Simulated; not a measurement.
# Timings for C5H8OSi: HF and r²SCAN

C5H8OSi (SMILES CC1=CC(O)=C[SiH2]1) has 15 atoms, and is taken here as neutral and with spin multiplicity 1. A run at the r²SCAN-D4/def2-SVP level (142 basis functions) took 3.0 s, on 2 threads of an Intel Xeon at 2.7 GHz.

Neighbour distances include: Si–C 1.87 to 1.90 Å, C–O 1.36 Å, C–C 1.34 to 1.49 Å, Si–H 1.46 to 1.47 Å. Single points, run with an electronic-structure code. Each run used 2 threads of an Intel Xeon at 2.7 GHz.
- r²SCAN-D4 (def2-SVP, 142 functions; no search from other starts): 3.0 s; energy −559.55948 hartree, HOMO–LUMO gap 3.43 eV
- HF (STO-3G, 47 functions): 0.51 s; energy −551.08855 hartree

No cost ratio is given, since the runs differ in settings.

The r²SCAN-D4/def2-SVP run was launched with `dft run input.yaml --threads 2 --pin off --max-ram 5220MiB --events-out events.jsonl --progress --plain --runs-dir runs`.

Each time is the wall time of a single run on a shared host, where other jobs can slow it. The times of the program are those of a development build of December 2026. Unless noted, its times include a search for a lower state from other starts. The results hold for the settings shown, and need not be converged.
